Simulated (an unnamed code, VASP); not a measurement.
# The cost of calculations on LaAlS3

The system is a crystal of composition LaAlS3. A relaxation of cell and atoms at the r²SCAN+rVV10 level (5 atoms, 6×6×6 k mesh) needed 7.7 min in VASP, with 1 MPI rank on an Intel Xeon.

Starting cell: 5 atoms, space group Pm-3m, edges of 4.624 Å, angles of 90°, 19.78 Å³ per atom. Relaxation of cell and atoms, run with VASP 6.6.1. Settings: plane waves to 550 eV with PAW (Al, La, S); a 6×6×6 k mesh; no spin polarisation. r²SCAN+rVV10 took 7.7 min with 1 MPI rank on an Intel Xeon. Result: relaxed volume 20.07 Å³/atom, gap 0.30 eV.

The time of r²SCAN+rVV10 includes a first relaxation with PBE, which took 56 s.

Starting cell: 5 atoms, space group Pm-3m, edges of 5.025 Å, angles of 90°, 25.37 Å³ per atom. Relaxation of cell and atoms, run with the unnamed code. Settings: plane waves to 420 eV with PAW; a 4×4×4 k mesh; no spin polarisation; PBEsol. Result: relaxed volume 19.78 Å³/atom, no gap.

Each step of the r²SCAN+rVV10 run was launched with `mpirun -np 1 vasp_std > vasp.out`.

Times are wall-clock times, each measured once on a shared host, where other jobs can slow it. The unnamed code was a development build of December 2026. Gaps are read on the k mesh, which can miss the band edges. Results belong to these settings; their convergence is not shown here.
